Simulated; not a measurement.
How long does CCSD(T) take for SiO2Br?

SiO2Br has 4 atoms, and is taken here with a charge of −1 and with spin multiplicity 1. A run at the CCSD(T)/def2-TZVPPD level (185 basis functions) finished in 45 s, on 2 threads of an Arm Neoverse V2. Every run below took under a minute.

Neighbour distances: Si–Br 2.38 Å, Si–O 1.60 Å, O–O 1.39 Å. Single points, run with an electronic-structure code. Settings: def2-TZVPPD (185 functions). Each one ran with 2 threads of an Arm Neoverse V2.

Method     Energy (hartree)  Correlation energy (hartree)  HOMO–LUMO gap (eV)  Wall time  Notes
PBE-D4     −3013.50924       –                             –                   2.9 s
r²SCAN-D4  −3014.06307       –                             –                   6.0 s
B3LYP-D4   −3014.22990       –                             –                   4.9 s
PBE0-D4    −3013.59542       –                             3.65                4.9 s
ωB97M-V    −3013.97624       –                             –                   14 s
CCSD(T)    −3012.02048       −0.91632                      –                   45 s       16 frozen orbitals

On like hardware and at like settings, r²SCAN-D4 took about 2.1 times as long as PBE-D4, ωB97M-V about 4.6 times and CCSD(T) about 15 times.

The CCSD(T) run was launched with:
    dft run in.yaml --threads 2 --pin off --events-out ev --progress --plain --max-ram 4352MiB

Times are wall-clock times, each measured once on a host shared with other jobs, which makes it rough. The times of the program are those of a development build of December 2026. Unless noted, its times include a search for a lower state from other starts. Results belong to these settings; their convergence is not shown here.
